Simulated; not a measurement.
# How long does PBE0 take for ZnPHSeS?

ZnPHSeS (SMILES P1=[Se+][ZnH-][S]1) has 5 atoms, and is taken here as neutral and with spin multiplicity 3, which need not be its ground state. A run at the PBE0/def2-TZVPD level (206 basis functions) needed 86 s, on 2 threads of an Arm Neoverse V1.

Neighbour distances include: Zn–Se 2.54 Å, P–Se 2.19 Å, Zn–S 2.46 Å, P–S 2.03 Å. Single point, run with an electronic-structure code. Settings: def2-TZVPD (206 functions); unrestricted. PBE0 took 86 s on 2 threads of an Arm Neoverse V1. Result: energy −4920.32406 hartree.

Another geometry was used too. Neighbour distances include: Zn–Se 2.61 Å, P–Se 2.15 Å, Zn–S 2.46 Å, P–S 2.01 Å. Single point, computed with an electronic-structure code. Settings: def2-SVP (104 functions); unrestricted; no search from other starts. r²SCAN-D4 took 11 s on 2 threads of an Arm Neoverse V1. Result: energy −4920.24136 hartree.

The PBE0/def2-TZVPD run was launched with `dft run input.yaml --threads 2 --pin off --max-ram 4350MiB --events-out events.jsonl --progress --plain --runs-dir runs`.

Each time is the wall time of a single run on a shared host, where other jobs can slow it. The times of the program are those of a development build of December 2026. Unless noted, its times include a search for a lower state from other starts. The results hold for the settings shown, and need not be converged.
